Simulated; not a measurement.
# How long does CCSD(T) take for C5H9PSi?

C5H9PSi (SMILES [SiH3]P1C=CCC=C1) has 16 atoms, and is taken here as neutral and with spin multiplicity 1. A run at the CCSD(T)/def2-SVP level (151 basis functions) needed 29 s, on 4 threads of an Arm Neoverse V1. Every run below took under a minute.

Neighbour distances include: Si–P 2.29 Å, C–P 1.83 Å, C–C 1.34 to 1.51 Å, Si–H 1.49 Å. Single points, computed with an electronic-structure code. Each run used 4 threads of an Arm Neoverse V1.
- MP2 (def2-TZVPP, 365 functions; 15 frozen orbitals): 13 s; energy −825.38233 hartree, correlation energy −1.07815 hartree
- CCSD(T) (def2-SVP, 151 functions; 15 frozen orbitals): 29 s; energy −824.86617 hartree, correlation energy −0.99442 hartree

No ratio is drawn from the two times, since the runs differ in settings.

Another geometry was used too. Neighbour distances include: Si–P 2.24 Å, C–P 1.80 Å, C–C 1.33 to 1.50 Å, Si–H 1.46 to 1.47 Å. Single point, run with an electronic-structure code. Settings: def2-SVP (151 functions); no search from other starts. r²SCAN-D4 took 2.2 s on 4 threads of an Arm Neoverse V1. Result: energy −826.24094 hartree.

The CCSD(T)/def2-SVP run was launched with `dft run input.yaml --threads 4 --pin off --max-ram 7830MiB --events-out events.jsonl --progress --plain --runs-dir runs`.

Times are wall-clock times, each measured once on a host shared with other jobs, which makes it rough. The program was a development build of December 2026, and later builds may differ in speed. Unless noted, its times include a search for a lower state from other starts. The results hold for the settings shown, and need not be converged.
